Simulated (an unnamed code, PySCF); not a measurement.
# How long does PBE0 take for C3H11BSSi?

C3H11BSSi (SMILES CCBCS[SiH3]) has 17 atoms, and is taken here as neutral and with spin multiplicity 1. An NMR calculation at the PBE0/pcSseg-1 level (171 basis functions) finished in 32 s in PySCF, on 1 thread of an Arm Neoverse V1.

Neighbour distances include: Si–S 2.13 Å, C–S 1.85 Å, C–C 1.54 Å, B–C 1.57 to 1.58 Å. Single points, run with the unnamed code. Each run used 4 threads of an Arm Neoverse V1.

| Method | Basis | Energy (hartree) | Notes |
| --- | --- | --- | --- |
| r²SCAN-D4 | def2-SVP (147 functions) | −833.00171 | no search from other starts |
| HF | STO-3G (49 functions) | −821.80467 |  |

Another geometry was used too. Neighbour distances include: Si–S 2.13 Å, C–S 1.84 Å, C–C 1.54 Å, B–C 1.57 to 1.58 Å. NMR calculation with field gradients and fields on a grid, run with PySCF 2.14.0 (with in-house routines). Settings: pcSseg-1 (171 functions); density fitting. PBE0 took 32 s on 1 thread of an Arm Neoverse V1. Result: mean C shielding 166.6 ppm, mean H shielding 28.83 ppm, HOMO–LUMO gap 5.34 eV.

The r²SCAN-D4/def2-SVP run was launched with `dft run input.yaml --threads 4 --pin off --max-ram 7830MiB --events-out events.jsonl --progress --plain --runs-dir runs`.

Each time is the wall time of a single run on a host shared with other jobs, which makes it rough. The results hold for the settings shown, and need not be converged.
